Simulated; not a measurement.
# What r²SCAN and CCSD(T) cost for C2H13PSi3

C2H13PSi3 (SMILES C[SiH2]C[SiH]([SiH3])P) has 19 atoms, and is taken here as neutral and with spin multiplicity 1. A run at the CCSD(T)/def2-SVP level (165 basis functions) needed 34 s, on 4 threads of an Arm Neoverse V1. Every run below took under a minute.

Neighbour distances include: Si–P 2.30 Å, Si–Si 2.36 Å, Si–C 1.89 to 1.90 Å, P–H 1.43 Å. Single points, computed with an electronic-structure code. Hardware for each run: 4 threads of an Arm Neoverse V1.
- MP2 (def2-TZVPP, 412 functions; 22 frozen orbitals): 14 s; energy −1291.83127 hartree, correlation energy −0.89475 hartree
- CCSD(T) (def2-SVP, 165 functions; 22 frozen orbitals): 34 s; energy −1291.27105 hartree, correlation energy −0.84802 hartree

No cost ratio is given, since the runs differ in settings.

Another geometry was used too. Neighbour distances include: Si–P 2.26 Å, Si–Si 2.33 Å, Si–C 1.89 to 1.91 Å, P–H 1.38 Å. Single point, run with an electronic-structure code. Settings: def2-SVP (165 functions); no search from other starts. r²SCAN-D4 took 3.0 s on 4 threads of an Arm Neoverse V1. Result: energy −1293.28361 hartree.

The CCSD(T)/def2-SVP run was launched with `dft run input.yaml --threads 4 --pin off --max-ram 7830MiB --events-out events.jsonl --progress --plain --runs-dir runs`.

Times are wall-clock times, each measured once on a shared host, where other jobs can slow it. The times of the program are those of a development build of December 2026. Unless noted, its times include a search for a lower state from other starts. The results hold for the settings shown, and need not be converged.
